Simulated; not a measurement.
SiNHTe: results and run times by method

SiNHTe (SMILES N1=[SiH][Te]1) has 4 atoms, and is taken here as neutral and with spin multiplicity 1. A run at the CCSD(T)/def2-TZVPP level (137 basis functions) took 14 s, on 2 threads of an Arm Neoverse V2. Every run below took under a minute.

Neighbour distances: Si–Te 2.35 Å, N–Te 2.32 Å, Si–N 1.62 Å, Si–H 1.48 Å. Single points, run with an electronic-structure code. Settings: def2-TZVPP (137 functions); core potential. Hardware for each run: 2 threads of an Arm Neoverse V2.

Method     Energy (hartree)  Correlation energy (hartree)  HOMO–LUMO gap (eV)  Wall time  Notes
PBE-D4     −612.61254        –                             –                   2.9 s
r²SCAN-D4  −612.86584        –                             –                   3.4 s
B3LYP-D4   −612.92793        –                             –                   2.2 s
PBE0-D4    −612.64026        –                             3.12                1.9 s
ωB97M-V    −612.74561        –                             –                   7.0 s
CCSD(T)    −611.68404        −0.80058                      –                   14 s       10 frozen orbitals

On like hardware and at like settings, r²SCAN-D4 took about 1.2 times as long as PBE-D4, ωB97M-V about 2.5 times and CCSD(T) about 4.7 times.

The CCSD(T) run was launched with:
    dft run in.yaml --threads 2 --pin off --events-out ev --progress --plain --max-ram 4352MiB

Times are wall-clock times, each measured once on a host shared with other jobs, which makes it rough. The times of the program are those of a development build of December 2026. Unless noted, its times include a search for a lower state from other starts. The results hold for the settings shown, and need not be converged.
